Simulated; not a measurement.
The cost of calculations on Be2

Be2 has 2 atoms, and is taken here with a charge of +1 and with spin multiplicity 2. A run at the CCSD(T)/def2-QZVPP level (72 basis functions) finished in 0.63 s, on 4 threads of an Arm Neoverse V2. Every run below took under ten seconds.

No bond of normal length joins Be and Be, which come within 2.52 Å. Single points, computed with an electronic-structure code. Settings: def2-QZVPP (72 functions); unrestricted.

Method   Energy (hartree)  Correlation energy (hartree)  Wall time  Hardware                    Notes
BLYP     −29.07285         –                             0.81 s     1 thread, Arm Neoverse V2
PBE      −29.01276         –                             0.75 s     1 thread, Arm Neoverse V2
B97M-V   −29.12074         –                             2.2 s      1 thread, Arm Neoverse V2
r²SCAN   −29.05761         –                             1.4 s      1 thread, Arm Neoverse V2
HF       −28.91885         –                             0.85 s     1 thread, Arm Neoverse V2
B3LYP    −29.08999         –                             0.81 s     1 thread, Arm Neoverse V2
PBE0     −29.02406         –                             0.75 s     1 thread, Arm Neoverse V2
ωB97M-V  −29.06077         –                             2.2 s      1 thread, Arm Neoverse V2
B2PLYP   −29.04078         –                             0.90 s     1 thread, Arm Neoverse V2   2 frozen orbitals
CCSD(T)  −28.96354         −0.04469                      0.63 s     4 threads, Arm Neoverse V2  2 frozen orbitals

No ratio to PBE is drawn for the higher levels, because of different hardware or searches for a lower state. ⟨S²⟩ of the unrestricted determinant reaches 1.00, against 0.75 for a pure spin state. The T1 diagnostic reaches 0.083, so coupled cluster is less dependable here than usual.

The CCSD(T) run was launched with:
    dft run in.yaml --threads 4 --pin off --events-out ev --progress --plain --max-ram 9574MiB

Each time is the wall time of a single run on a shared host, where other jobs can slow it. The program was a development build of December 2026, and later builds may differ in speed. Unless noted, its times include a search for a lower state from other starts. The results hold for the settings shown, and need not be converged.
